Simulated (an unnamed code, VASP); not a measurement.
# How long does HSE06 take for Li3Pd?

The system is a crystal of composition Li3Pd. A run at the HSE06 level (4 atoms, 8×8×8 k mesh) needed 8.3 min in the unnamed code, on 2 threads of an Arm Neoverse V1.

Cell: 4 atoms, space group Fm-3m, edges of 4.367 Å, angles of 60°, 14.72 Å³ per atom. Single points with forces, stress, DOS, populations and fields on a grid, computed with the unnamed code. Settings: plane waves to 420 eV with PAW; no spin polarisation.
- PBE (14×14×14 mesh; also bands on a path and Bader charges): 31 s on 1 thread of an AMD EPYC 7R43 (Zen 3); no gap, pressure 0.0 GPa
- HSE06 (8×8×8 mesh; also bands on a path): 8.3 min on 2 threads of an Arm Neoverse V1; no gap, pressure −0.2 GPa
- PBE0 (8×8×8 mesh): 66 s on 2 threads of an Arm Neoverse V1; no gap, pressure −0.1 GPa

No ratio to PBE is drawn for HSE06 or PBE0, since the runs differ in hardware and settings.

Another cell: 4 atoms, space group Fm-3m, edges of 4.335 Å, angles of 60°, 14.40 Å³ per atom. Single point with field gradients, computed with VASP 6.6.1. Settings: plane waves to 720 eV with PAW (Li_sv, Pd); a 9×9×9 k mesh; no spin polarisation; r²SCAN. Result: no gap, pressure 0.1 GPa.

The HSE06 run was launched with `dft run input.yaml --threads 2 --pin off --max-ram 5120MiB --backend cpu --events-out ev --progress --plain --runs-dir out`.

Each time is the wall time of a single run on a shared host, where other jobs can slow it. The unnamed code was a development build of December 2026, and later builds may differ in speed. Results belong to these settings; their convergence is not shown here.
